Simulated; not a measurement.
# How long does CCSD(T) take for C4H10O2?

C4H10O2 has 16 atoms, and is taken here with a charge of +1 and with spin multiplicity 2. A run at the CCSD(T)/def2-TZVPP level (326 basis functions) took 38 s, on one NVIDIA H100 GPU and 2 threads of an AMD EPYC 7R13 (Zen 3).

Neighbour distances: C–O 1.41 to 1.42 Å, C–C 1.52 Å, O–H 0.96 Å, C–H 1.09 to 1.10 Å. Single points, computed with an electronic-structure code. Settings: unrestricted. Each one ran with one NVIDIA H100 GPU and 2 threads of an AMD EPYC 7R13 (Zen 3).

| Method | Basis | Energy (hartree) | Correlation energy (hartree) | Wall time | Notes |
| --- | --- | --- | --- | --- | --- |
| PBE-D4 | def2-TZVPP (326 functions) | −308.30876 | – | 9.5 s |  |
| r²SCAN-D4 | def2-TZVPP (326 functions) | −308.50340 | – | 11 s |  |
| B3LYP-D4 | def2-TZVPP (326 functions) | −308.68522 | – | 5.5 s |  |
| PBE0-D4 | def2-TZVPP (326 functions) | −308.31431 | – | 7.5 s |  |
| ωB97M-V | def2-TZVPP (326 functions) | −308.50812 | – | 19 s |  |
| B2PLYP | def2-TZVPP (326 functions) | −308.40237 | – | 17 s | 6 frozen orbitals |
| MP2 | def2-QZVPP (642 functions) | −308.01132 | −1.20310 | 9.1 s | 6 frozen orbitals |
| CCSD(T) | def2-TZVPP (326 functions) | −308.03463 | −1.24066 | 38 s | 6 frozen orbitals |

No ratio to PBE-D4/def2-TZVPP is drawn for the higher levels, because of different settings or searches for a lower state. The T1 diagnostic reaches 0.052, so coupled cluster is less dependable here than usual.

The CCSD(T)/def2-TZVPP run was launched with `dft run in.yaml --threads 2 --pin off --events-out ev --progress --plain --max-ram 22528MiB --backend cuda --devices 0, --max-vram 18GiB`.

Each time is the wall time of a single run on a shared host, where other jobs can slow it. Other jobs may have used the GPU too. The times of the program are those of a development build of December 2026. Unless noted, its times include a search for a lower state from other starts. The results hold for the settings shown, and need not be converged.
